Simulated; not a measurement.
# What HF and r²SCAN cost for CH2F3Si

CH2F3Si (SMILES F[CH+][SiH](F)F) has 7 atoms, and is taken here with a charge of +1 and with spin multiplicity 1. A run at the r²SCAN-D4/def2-SVP level (84 basis functions) finished in 2.0 s, on 1 thread of an Intel Xeon Platinum 8259CL (Cascade Lake). Every run below took under ten seconds.

Neighbour distances include: Si–F 1.57 Å, Si–C 2.03 Å, C–F 1.24 Å, Si–H 1.43 Å. Single points, run with an electronic-structure code. Each run used 1 thread of an Intel Xeon Platinum 8259CL (Cascade Lake).

| Method | Basis | Energy (hartree) | HOMO–LUMO gap (eV) | Wall time | Notes |
| --- | --- | --- | --- | --- | --- |
| r²SCAN-D4 | def2-SVP (84 functions) | −627.51386 | 3.31 | 2.0 s | no search from other starts |
| HF | STO-3G (31 functions) | −618.04768 | – | 0.26 s |  |

No ratio is drawn from the two times, since the runs differ in settings.

The r²SCAN-D4/def2-SVP run was launched with `dft run input.yaml --threads 1 --pin off --max-ram 2610MiB --events-out events.jsonl --progress --plain --runs-dir runs`.

Times are wall-clock times, each measured once on a host shared with other jobs, which makes it rough. The times of the program are those of a development build of December 2026. Unless noted, its times include a search for a lower state from other starts. The results hold for the settings shown, and need not be converged.
